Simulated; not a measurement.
# The cost of calculations on MgCu4In

The system is a crystal of composition MgCu4In. A relaxation of cell and atoms at the r²SCAN level (6 atoms, 8×8×8 k mesh) finished in 79 s, on 2 threads of an Arm Neoverse V1. Every run below took under five minutes.

Starting cell: 6 atoms, space group F-43m, edges of 4.991 Å, angles of 60°, 14.66 Å³ per atom. Relaxations of cell and atoms, run with an electronic-structure code. Settings: an 8×8×8 k mesh; no spin polarisation.

| Method | Basis | Relaxed volume (Å³/atom) | Gap (eV) | Wall time | Hardware | Notes |
| --- | --- | --- | --- | --- | --- | --- |
| LDA | PAW, 420 eV | 13.48 | none | 46 s | 2 threads, Arm Neoverse V2 | also fields on a grid |
| PBE | PAW, 420 eV | 14.77 | none | 80 s | 1 thread, Arm Neoverse V1 | also fields on a grid |
| r²SCAN | PAW (an earlier set), 500 eV | 14.22 | none | 79 s | 2 threads, Arm Neoverse V1 |  |

No ratio to PBE is drawn for r²SCAN, since the runs differ in hardware and settings.

The r²SCAN run was launched with `dft run input.yaml --threads 2 --pin off --max-ram 5632MiB --backend cpu --events-out ev --progress --plain --runs-dir out`.

Each time is the wall time of a single run on a shared host, where other jobs can slow it. The times of the program are those of a development build of December 2026. The results hold for the settings shown, and need not be converged.
